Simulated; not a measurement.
# The cost of calculations on CH3NSSi

CH3NSSi has 7 atoms, and is taken here as neutral and with spin multiplicity 1. A run at the CCSD(T)/def2-TZVPP level (188 basis functions) needed 42 s, on 2 threads of an Arm Neoverse V1. Every run below took under a minute.

Neighbour distances include: Si–S 1.94 Å, Si–C 1.88 Å, C–N 1.27 Å, Si–H 1.49 Å. Single points, run with an electronic-structure code. Settings: def2-TZVPP (188 functions). Each one ran with 2 threads of an Arm Neoverse V1.
- PBE-D4: 2.1 s; energy −781.96422 hartree
- r²SCAN-D4: 4.7 s; energy −782.28354 hartree
- B3LYP-D4: 2.7 s; energy −782.43990 hartree
- PBE0-D4: 2.9 s; energy −782.02128 hartree, HOMO–LUMO gap 4.30 eV
- ωB97M-V: 8.5 s; energy −782.31335 hartree
- CCSD(T) (12 frozen orbitals): 42 s; energy −781.27796 hartree, correlation energy −0.70778 hartree

On like hardware and at like settings, r²SCAN-D4 took about 2.2 times as long as PBE-D4, ωB97M-V about 4.1 times and CCSD(T) about 20 times.

The CCSD(T) run was launched with `dft run in.yaml --threads 2 --pin off --events-out ev --progress --plain --max-ram 4352MiB`.

Times are wall-clock times, each measured once on a host shared with other jobs, which makes it rough. The times of the program are those of a development build of December 2026. Unless noted, its times include a search for a lower state from other starts. Results belong to these settings; their convergence is not shown here.
